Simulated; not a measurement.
# BeSnSiH6S at 2 levels of theory: results, times and hardware

BeSnSiH6S (SMILES [SiH3][S+]1[BeH-][SnH2]1) has 10 atoms, and is taken here as neutral and with spin multiplicity 1. A run at the r²SCAN-D4/def2-SVP level (101 basis functions) finished in 2.6 s, on 2 threads of an Arm Neoverse V1.

Neighbour distances include: Sn–S 2.67 Å, Be–Sn 2.49 Å, Si–S 2.16 Å, Be–S 1.94 Å. Single points, run with an electronic-structure code. Hardware for each run: 2 threads of an Arm Neoverse V1.

| Method | Basis | Energy (hartree) | Wall time | Notes |
| --- | --- | --- | --- | --- |
| r²SCAN-D4 | def2-SVP (101 functions) | −920.12435 | 2.6 s | no search from other starts; core potential |
| HF | STO-3G (56 functions) | −6660.05339 | 0.56 s |  |

No cost ratio is given, since the runs differ in settings.

The r²SCAN-D4/def2-SVP run was launched with `dft run input.yaml --threads 2 --pin off --max-ram 4350MiB --events-out events.jsonl --progress --plain --runs-dir runs`.

Each time is the wall time of a single run on a host shared with other jobs, which makes it rough. The times of the program are those of a development build of December 2026. Unless noted, its times include a search for a lower state from other starts. The results hold for the settings shown, and need not be converged.
